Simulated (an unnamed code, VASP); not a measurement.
# Na2CO3 at 2 levels of theory: results, times and hardware

The system is a crystal of composition Na2CO3. A relaxation of cell and atoms at the r²SCAN+rVV10 level (6 atoms, 12×12×4 k mesh) finished in 34 min in VASP, with 1 MPI rank on an Intel Xeon.

Starting cell: 6 atoms, space group P-3m1, edges of 2.743, 2.743 and 8.548 Å, angles of 90°, 90° and 120°, 9.28 Å³ per atom. Relaxation of cell and atoms, run with VASP 6.6.1. Settings: plane waves to 660 eV with PAW (C, Na_pv, O); a 12×12×4 k mesh; no spin polarisation. r²SCAN+rVV10 took 34 min with 1 MPI rank on an Intel Xeon. Result: relaxed volume 9.18 Å³/atom, no gap.

The time of r²SCAN+rVV10 includes a first relaxation with PBE, which took 5.6 min.

Starting cell: 6 atoms, space group P-3m1, edges of 3.692, 3.692 and 5.900 Å, angles of 90°, 90° and 120°, 11.61 Å³ per atom. Relaxation of cell and atoms, computed with the unnamed code. Settings: plane waves to 420 eV with PAW; a 6×6×4 k mesh; no spin polarisation; PBE. Result: relaxed volume 9.77 Å³/atom, no gap.

Each step of the r²SCAN+rVV10 run was launched with `mpirun -np 1 vasp_std > vasp.out`.

Times are wall-clock times, each measured once on a host shared with other jobs, which makes it rough. The unnamed code was a development build of December 2026. Results belong to these settings; their convergence is not shown here.
